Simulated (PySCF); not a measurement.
# How long does PBE0 take for C6H9NSi?

C6H9NSi (SMILES N#CCC1C=CC[SiH2]1) has 17 atoms, and is taken here as neutral and with spin multiplicity 1. An NMR calculation at the PBE0/pcSseg-1 level (188 basis functions) took 31 s in PySCF, on 1 thread of an Arm Neoverse V1. Every run below took under a minute.

Neighbour distances include: Si–C 1.90 to 1.92 Å, C–N 1.16 Å, C–C 1.34 to 1.54 Å, Si–H 1.49 to 1.50 Å. NMR calculations, computed with PySCF 2.14.0 (with in-house routines). Settings: pcSseg-1 (188 functions); density fitting. Hardware for each run: 1 thread of an Arm Neoverse V1.

| Method | Mean C shielding (ppm) | Mean H shielding (ppm) | HOMO–LUMO gap (eV) | Wall time | Notes |
| --- | --- | --- | --- | --- | --- |
| PBE0 | 104.6 | 27.73 | 7.50 | 31 s | continuum solvent, chloroform; also field gradients |
| ωB97X-D | 105.6 | 28.02 | 11.14 | 36 s |  |

No cost ratio is given, since the runs differ in settings.

Each time is the wall time of a single run on a host shared with other jobs, which makes it rough. Results belong to these settings; their convergence is not shown here.
